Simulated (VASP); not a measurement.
Ba16O15 at 2 levels of theory: results, times and hardware

The system is a supercell of composition Ba16O15 with a charge of +1 per cell. A run at the HSE06 level (31 atoms, 1×1×1 k mesh) finished in 4.7 min in VASP, on one NVIDIA H100 GPU and 1 MPI rank on an Intel Xeon Platinum 8481C (Sapphire Rapids).

Cell: 31 atoms, edges of 9.653 Å, angles of 109.5°, 22.34 Å³ per atom. Single points with forces, stress and populations, run with VASP 6.6.1. Settings: plane waves to 520 eV with PAW (Ba_sv, O); a 1×1×1 k mesh; spin-polarised; total moment held.

Method  Largest force (eV/Å)  Net moment (μB)  Wall time  Hardware                                                                   Notes
PBE     0.063                 1.00             6.5 min    1 MPI rank, AMD EPYC 7R43 (Zen 3)
HSE06   0.017                 1.00             4.7 min    1 × NVIDIA H100 + 1 MPI rank, Intel Xeon Platinum 8481C (Sapphire Rapids)  PRECFOCK = Fast

No cost ratio is given, since the runs differ in hardware and settings. The time of HSE06 includes a first step with PBE, which took 59 s.

Each step of the HSE06 run was launched with:
    mpirun -np 1 vasp_gam > vasp.out

Each time is the wall time of a single run on a shared host, where other jobs can slow it. Other jobs may have used the GPU too. The 1×1×1 mesh is coarse, and a denser one would cost more. Results belong to these settings; their convergence is not shown here.
